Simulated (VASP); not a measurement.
# The cost of calculations on MgAlSn

The system is a crystal of composition MgAlSn. A relaxation of cell and atoms at the r²SCAN level (3 atoms, 12×12×12 k mesh) needed 52 min in VASP, with 1 MPI rank on a virtual AMD Turin.

Starting cell: 3 atoms, space group P-6m2, edges of 4.760, 4.760 and 3.393 Å, angles of 90°, 90° and 120°, 22.20 Å³ per atom. Relaxation of cell and atoms, run with VASP 6.6.1. Settings: plane waves to 600 eV with PAW (Al, Mg, Sn_d); a 12×12×12 k mesh; no spin polarisation. r²SCAN took 52 min with 1 MPI rank on a virtual AMD Turin. Result: relaxed volume 21.45 Å³/atom, no gap.

The time of r²SCAN includes a first step with PBE, which took 1.8 min. A busy host probably lengthened the run of r²SCAN.

Starting cell: 3 atoms, space group P-6m2, edges of 4.015, 4.015 and 4.740 Å, angles of 90°, 90° and 120°, 22.06 Å³ per atom. Relaxation of cell and atoms, computed with VASP 6.6.1. Settings: plane waves to 600 eV with PAW (Al, Mg, Sn_d); a 6×6×4 k mesh; no spin polarisation. PBE took 4.3 min with 1 MPI rank on an Intel Xeon Platinum 8488C (Sapphire Rapids). Result: relaxed volume 22.69 Å³/atom, no gap.

A busy host probably lengthened the run of PBE.

Each step of the r²SCAN run was launched with `mpirun -np 1 vasp_std > vasp.out`.

Each time is the wall time of a single run on a shared host, where other jobs can slow it. The results hold for the settings shown, and need not be converged.
